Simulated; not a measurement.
# C11H12Ru: results and run times by method

C11H12Ru has 24 atoms, and is taken here with a charge of −1 and with spin multiplicity 2. A run at the PBE0-D4/def2-TZVP level (453 basis functions) needed 3.2 s, on one NVIDIA H100 GPU and 2 threads of an AMD EPYC 7R13 (Zen 3), building on an earlier run. Every run below took under ten seconds.

Neighbour distances: Ru–C 2.14 to 2.77 Å, C–C 1.42 to 1.52 Å, C–H 1.10 to 1.13 Å. Single points, computed with an electronic-structure code. Settings: def2-TZVP (453 functions); unrestricted; no search from other starts; density fitting; core potential; started from an earlier run. Hardware for each run: one NVIDIA H100 GPU and 2 threads of an AMD EPYC 7R13 (Zen 3).

| Method | Energy (hartree) | Wall time |
| --- | --- | --- |
| PBE-D4 | −520.97162 | 3.5 s |
| PBE0-D4 | −520.95942 | 3.2 s |

No cost ratio is given, because of a start from an earlier run. The highest filled level lies above zero in at least one run, where the extra charge is then held only by the finite basis.

The PBE0-D4 run was launched with `dft run in.yaml --threads 2 --pin off --events-out ev --progress --plain --max-ram 22528MiB --backend cuda --devices 0, --max-vram 18GiB`.

Each time is the wall time of a single run on a host shared with other jobs, which makes it rough. Other jobs may have used the GPU too. The program was a development build of December 2026, and later builds may differ in speed. Results belong to these settings; their convergence is not shown here.
